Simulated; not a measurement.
# BGeH2O at 2 levels of theory: results, times and hardware

BGeH2O (SMILES O[B]=[GeH+]) has 5 atoms, and is taken here with a charge of +1 and with spin multiplicity 1. A run at the r²SCAN-D4/def2-SVP level (70 basis functions) took 0.44 s, on 2 threads of an Intel Xeon 6975P-C (Granite Rapids). Every run below took under ten seconds.

Neighbour distances: B–Ge 2.33 Å, B–O 1.20 Å, Ge–H 1.60 Å, O–H 0.96 Å. Single points, computed with an electronic-structure code. Each run used 2 threads of an Intel Xeon 6975P-C (Granite Rapids).
- r²SCAN-D4 (def2-SVP, 70 functions; no search from other starts): 0.44 s; energy −2177.56917 hartree, HOMO–LUMO gap 2.66 eV
- HF (STO-3G, 30 functions): 0.08 s; energy −2150.90958 hartree

No cost ratio is given, since the runs differ in settings.

The r²SCAN-D4/def2-SVP run was launched with `dft run input.yaml --threads 2 --pin off --max-ram 4350MiB --events-out events.jsonl --progress --plain --runs-dir runs`.

Each time is the wall time of a single run on a shared host, where other jobs can slow it. The program was a development build of December 2026, and later builds may differ in speed. Unless noted, its times include a search for a lower state from other starts. Results belong to these settings; their convergence is not shown here.
